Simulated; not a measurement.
# Timings for B2SiNH3: HF and r²SCAN

B2SiNH3 (SMILES B=[Si]=NB) has 7 atoms, and is taken here as neutral and with spin multiplicity 1. A run at the r²SCAN-D4/def2-SVP level (75 basis functions) took 2.3 s, on 1 thread of an Arm Neoverse V1. Every run below took under ten seconds.

Neighbour distances: Si–N 1.61 Å, B–Si 1.83 Å, B–N 1.38 Å, B–H 1.17 to 1.18 Å. Single points, computed with an electronic-structure code. Hardware for each run: 1 thread of an Arm Neoverse V1.

| Method | Basis | Energy (hartree) | Wall time | Notes |
| --- | --- | --- | --- | --- |
| r²SCAN-D4 | def2-SVP (75 functions) | −395.34196 | 2.3 s | no search from other starts |
| HF | STO-3G (27 functions) | −389.61412 | 0.16 s |  |

No ratio is drawn from the two times, since the runs differ in settings.

The r²SCAN-D4/def2-SVP run was launched with `dft run input.yaml --threads 1 --pin off --max-ram 2610MiB --events-out events.jsonl --progress --plain --runs-dir runs`.

Times are wall-clock times, each measured once on a host shared with other jobs, which makes it rough. The times of the program are those of a development build of December 2026. Unless noted, its times include a search for a lower state from other starts. Results belong to these settings; their convergence is not shown here.
